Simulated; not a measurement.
# How long does CCSD(T) take for CH4GaN?

CH4GaN has 7 atoms, and is taken here with a charge of +1 and with spin multiplicity 2. A run at the CCSD(T)/def2-TZVPP level (166 basis functions) needed 71 s, on 2 threads of an Intel Xeon Platinum 8559C (Emerald Rapids). Every run below took under five minutes.

Neighbour distances: Ga–N 1.80 Å, C–N 1.24 Å, Ga–H 1.56 Å, C–H 1.10 Å. Single points, run with an electronic-structure code. Settings: unrestricted. Hardware for each run: 2 threads of an Intel Xeon Platinum 8559C (Emerald Rapids).

| Method | Basis | Energy (hartree) | Correlation energy (hartree) | Wall time | Notes |
| --- | --- | --- | --- | --- | --- |
| PBE-D4 | def2-TZVPP (166 functions) | −2019.38730 | – | 2.5 s |  |
| r²SCAN-D4 | def2-TZVPP (166 functions) | −2019.73492 | – | 3.7 s |  |
| B3LYP-D4 | def2-TZVPP (166 functions) | −2019.85974 | – | 2.7 s |  |
| PBE0-D4 | def2-TZVPP (166 functions) | −2019.43196 | – | 2.4 s |  |
| ωB97M-V | def2-TZVPP (166 functions) | −2019.64653 | – | 8.0 s |  |
| B2PLYP | def2-TZVPP (166 functions) | −2019.35250 | – | 11 s | 11 frozen orbitals |
| MP2 | def2-QZVPP (323 functions) | −2018.47203 | −0.79590 | 35 s | 11 frozen orbitals |
| CCSD(T) | def2-TZVPP (166 functions) | −2018.21463 | −0.58435 | 71 s | 11 frozen orbitals |

No ratio to PBE-D4/def2-TZVPP is drawn for the higher levels, because of different settings or searches for a lower state.

The CCSD(T)/def2-TZVPP run was launched with `dft run in.yaml --threads 2 --pin off --events-out ev --progress --plain --max-ram 4352MiB`.

Times are wall-clock times, each measured once on a host shared with other jobs, which makes it rough. The times of the program are those of a development build of December 2026. Unless noted, its times include a search for a lower state from other starts. The results hold for the settings shown, and need not be converged.
